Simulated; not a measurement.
# Co2AlSi2 at 2 levels of theory: results, times and hardware

The system is a crystal of composition Co2AlSi2. A relaxation of cell and atoms at the r²SCAN level (5 atoms, 12×12×8 k mesh) needed 2.1 min, on 1 thread of an Arm Neoverse V2.

Starting cell: 5 atoms, space group P-3m1, edges of 3.889, 3.889 and 4.588 Å, angles of 90°, 90° and 120°, 12.02 Å³ per atom. Relaxations of cell and atoms, computed with an electronic-structure code. Settings: a 12×12×8 k mesh; no spin polarisation.
- PBE (plane waves to 420 eV with PAW): 98 s on 1 thread of an Intel Xeon Platinum 8175M (Skylake); relaxed volume 12.39 Å³/atom, no gap
- r²SCAN (plane waves to 500 eV with PAW): 2.1 min on 1 thread of an Arm Neoverse V2; relaxed volume 12.03 Å³/atom, no gap

No ratio is drawn from the two times, since the runs differ in hardware and settings.

The r²SCAN run was launched with `dft run input.yaml --threads 1 --pin off --max-ram 2560MiB --backend cpu --events-out ev --progress --plain --runs-dir out`.

Each time is the wall time of a single run on a shared host, where other jobs can slow it. The times of the program are those of a development build of December 2026. Results belong to these settings; their convergence is not shown here.
